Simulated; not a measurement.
# Co16Al16O: results and run times by method

The system is a supercell of composition Co16Al16O. A run at the r²SCAN level (33 atoms, 2×2×2 k mesh) took 7.7 s, on one NVIDIA H100 GPU and 2 threads of an AMD EPYC 7R13 (Zen 3). Every run below took under a minute.

Cell: 33 atoms, edges of 8.065 Å, angles of 60°, 11.24 Å³ per atom. Single points with forces, computed with an electronic-structure code. Settings: no spin polarisation. Hardware for each run: one NVIDIA H100 GPU and 2 threads of an AMD EPYC 7R13 (Zen 3).

| Method | Basis | k mesh | Gap (eV) | Largest force (eV/Å) | Wall time |
| --- | --- | --- | --- | --- | --- |
| PBE | PAW (an earlier set), 420 eV | 4×4×4 | none | 0.039 | 26 s |
| r²SCAN | PAW (an earlier set), 500 eV | 2×2×2 | none | 0.348 | 7.7 s |

No ratio is drawn from the two times, since the runs differ in settings.

Times are wall-clock times, each measured once on a shared host, where other jobs can slow it. Other jobs may have used the GPU too. The program was a development build of December 2026, and later builds may differ in speed. The 2×2×2 mesh is coarse, and a denser one would cost more. The results hold for the settings shown, and need not be converged.
